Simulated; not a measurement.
# TiH2O2Br2 at 2 levels of theory: results, times and hardware

TiH2O2Br2 has 7 atoms, and is taken here as neutral and with spin multiplicity 3, which need not be its ground state. A run at the CCSD(T)/def2-SVP level (133 basis functions) finished in 5.1 min, on 2 threads of an Arm Neoverse V2. Every run below took under ten minutes.

Neighbour distances: Br–Br 2.88 Å, Ti–Br 2.58 Å, Ti–O 1.77 to 1.78 Å, O–H 0.96 Å. Single points, computed with an electronic-structure code. Settings: unrestricted. Each run used 2 threads of an Arm Neoverse V2.

| Method | Basis | Energy (hartree) | Correlation energy (hartree) | Wall time | Notes |
| --- | --- | --- | --- | --- | --- |
| MP2 | def2-TZVPP (250 functions) | −6145.80038 | −1.39591 | 1.8 min | 25 frozen orbitals |
| CCSD(T) | def2-SVP (133 functions) | −6144.59786 | −1.13244 | 5.1 min | 25 frozen orbitals |

No ratio is drawn from the two times, since the runs differ in settings.

The CCSD(T)/def2-SVP run was launched with `dft run input.yaml --threads 2 --pin off --max-ram 6090MiB --events-out events.jsonl --progress --plain --runs-dir runs`.

Each time is the wall time of a single run on a shared host, where other jobs can slow it. The program was a development build of December 2026, and later builds may differ in speed. Unless noted, its times include a search for a lower state from other starts. The results hold for the settings shown, and need not be converged.
